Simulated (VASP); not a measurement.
# Timings for KNaWO2F4: PBE and r²SCAN

The system is a crystal of composition KNaWO2F4. A run at the r²SCAN level (18 atoms, 4×4×3 k mesh) finished in 13 min in VASP, with 1 MPI rank on an Intel Xeon 6975P-C (Granite Rapids).

Cell: 18 atoms, space group P4/nmm, edges of 6.170, 6.170 and 8.393 Å, angles of 90°, 17.75 Å³ per atom. Single points with forces, stress and field gradients, computed with VASP 6.6.1. Settings: a 4×4×3 k mesh; no spin polarisation.
- PBE (plane waves to 520 eV with PAW (F, K_sv, Na_pv, O, W_sv)): 7.7 min with 1 MPI rank on an Intel Xeon Platinum 8375C (Ice Lake); gap 2.17 eV, pressure −1.9 GPa, largest force 0.661 eV/Å
- r²SCAN (plane waves to 580 eV with PAW (F, K_sv, Na_pv, O, W_sv)): 13 min with 1 MPI rank on an Intel Xeon 6975P-C (Granite Rapids); gap 2.55 eV, pressure −5.0 GPa, largest force 1.278 eV/Å

No cost ratio is given, since the runs differ in hardware and settings. The forces show that the atoms are well away from equilibrium. The time of r²SCAN includes a first step with PBE, which took 3.5 min.

Each step of the r²SCAN run was launched with `mpirun -np 1 vasp_std > vasp.out`.

Times are wall-clock times, each measured once on a host shared with other jobs, which makes it rough. Gaps are read on the k mesh, which can miss the band edges. The results hold for the settings shown, and need not be converged.
